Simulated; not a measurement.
# C2H4BLi at 2 levels of theory: results, times and hardware

C2H4BLi (SMILES [Li][CH2][CH][BH+]) has 8 atoms, and is taken here with a charge of +1 and with spin multiplicity 2. A run at the r²SCAN-D4/def2-SVP level (71 basis functions) took 1.9 s, on 2 threads of an Arm Neoverse V1. Every run below took under ten seconds.

Neighbour distances include: C–C 1.41 Å, B–C 1.42 Å, Li–C 2.14 Å, C–H 1.08 to 1.10 Å. Single points, run with an electronic-structure code. Settings: unrestricted. Each one ran with 2 threads of an Arm Neoverse V1.
- r²SCAN-D4 (def2-SVP, 71 functions; no search from other starts): 1.9 s; energy −110.52225 hartree
- HF (STO-3G, 24 functions): 0.10 s; energy −108.57804 hartree

No ratio is drawn from the two times, since the runs differ in settings.

The r²SCAN-D4/def2-SVP run was launched with `dft run input.yaml --threads 2 --pin off --max-ram 4350MiB --events-out events.jsonl --progress --plain --runs-dir runs`.

Times are wall-clock times, each measured once on a shared host, where other jobs can slow it. The times of the program are those of a development build of December 2026. Unless noted, its times include a search for a lower state from other starts. Results belong to these settings; their convergence is not shown here.
